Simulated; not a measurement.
# Timings for AlBHSeF: HF and r²SCAN

AlBHSeF (SMILES [F][Al+][BH-]=[Se]) has 5 atoms, and is taken here as neutral and with spin multiplicity 1. A run at the r²SCAN-D4/def2-SVP level (83 basis functions) needed 2.0 s, on 1 thread of an Arm Neoverse V2.

Neighbour distances: B–Se 1.79 Å, Al–F 1.65 Å, Al–B 2.09 Å, B–H 1.18 Å. Single points, computed with an electronic-structure code. Hardware for each run: 1 thread of an Arm Neoverse V2.

| Method | Basis | Energy (hartree) | Wall time | Notes |
| --- | --- | --- | --- | --- |
| r²SCAN-D4 | def2-SVP (83 functions) | −2768.76639 | 2.0 s | no search from other starts |
| HF | STO-3G (38 functions) | −2735.56933 | 0.20 s |  |

No cost ratio is given, since the runs differ in settings.

The r²SCAN-D4/def2-SVP run was launched with `dft run input.yaml --threads 1 --pin off --max-ram 2610MiB --events-out events.jsonl --progress --plain --runs-dir runs`.

Each time is the wall time of a single run on a host shared with other jobs, which makes it rough. The times of the program are those of a development build of December 2026. Unless noted, its times include a search for a lower state from other starts. Results belong to these settings; their convergence is not shown here.
